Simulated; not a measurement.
# Timings for Si2NH6OCl: r²SCAN, CCSD(T) and more

Si2NH6OCl (SMILES O[SiH](Cl)N[SiH3]) has 11 atoms, and is taken here as neutral and with spin multiplicity 1. A run at the CCSD(T)/def2-SVP level (112 basis functions) needed 11 s, on 2 threads of an Arm Neoverse V2.

Neighbour distances include: Si–Cl 2.07 Å, Si–O 1.65 Å, Si–N 1.72 to 1.75 Å, Si–H 1.48 to 1.50 Å. Single points, computed with an electronic-structure code. Hardware for each run: 2 threads of an Arm Neoverse V2.
- MP2 (def2-TZVPP, 272 functions; 17 frozen orbitals): 8.7 s; energy −1171.32491 hartree, correlation energy −0.88598 hartree
- CCSD(T) (def2-SVP, 112 functions; 17 frozen orbitals): 11 s; energy −1170.65138 hartree, correlation energy −0.75283 hartree

No ratio is drawn from the two times, since the runs differ in settings.

Another geometry was used too. Neighbour distances include: Si–Cl 2.01 Å, Si–O 1.62 Å, Si–N 1.72 to 1.74 Å, Si–H 1.45 to 1.47 Å. Single point, computed with an electronic-structure code. Settings: def2-SVP (112 functions); no search from other starts. r²SCAN-D4 took 1.5 s on 2 threads of an Intel Xeon 6975P-C (Granite Rapids). Result: energy −1172.33218 hartree, HOMO–LUMO gap 6.76 eV.

The CCSD(T)/def2-SVP run was launched with `dft run input.yaml --threads 2 --pin off --max-ram 5220MiB --events-out events.jsonl --progress --plain --runs-dir runs`.

Each time is the wall time of a single run on a shared host, where other jobs can slow it. The program was a development build of December 2026, and later builds may differ in speed. Unless noted, its times include a search for a lower state from other starts. The results hold for the settings shown, and need not be converged.
